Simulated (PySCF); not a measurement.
# How long does CAM-B3LYP take for C4H6BF3O3?

C4H6BF3O3 (SMILES COC1OBOC1C(F)(F)F) has 17 atoms, and is taken here as neutral and with spin multiplicity 1. An NMR calculation at the CAM-B3LYP/pcSseg-1 level (217 basis functions) finished in 68 s in PySCF, on 1 thread of an Arm Neoverse V1.

Neighbour distances include: C–F 1.33 to 1.34 Å, C–O 1.38 to 1.42 Å, B–O 1.36 Å, C–C 1.53 to 1.55 Å. NMR calculation with field gradients and fields on a grid, run with PySCF 2.14.0 (with in-house routines). Settings: pcSseg-1 (217 functions); density fitting; continuum solvent, acetonitrile. CAM-B3LYP took 68 s on 1 thread of an Arm Neoverse V1. Result: mean C shielding 87.4 ppm, mean H shielding 27.33 ppm, HOMO–LUMO gap 11.40 eV.

Another geometry was used too. Neighbour distances include: C–F 1.33 to 1.34 Å, C–O 1.39 to 1.42 Å, B–O 1.37 to 1.38 Å, C–C 1.53 to 1.57 Å. Single point, run with PySCF 2.14.0 (with in-house routines). Settings: 6-31+G* (210 functions); density fitting; continuum solvent, tetrahydrofuran. BLYP took 18 s on 1 thread of an Arm Neoverse V1. Result: energy −706.05053 hartree, HOMO–LUMO gap 5.96 eV, dipole 2.75 D.

Each time is the wall time of a single run on a host shared with other jobs, which makes it rough. The results hold for the settings shown, and need not be converged.
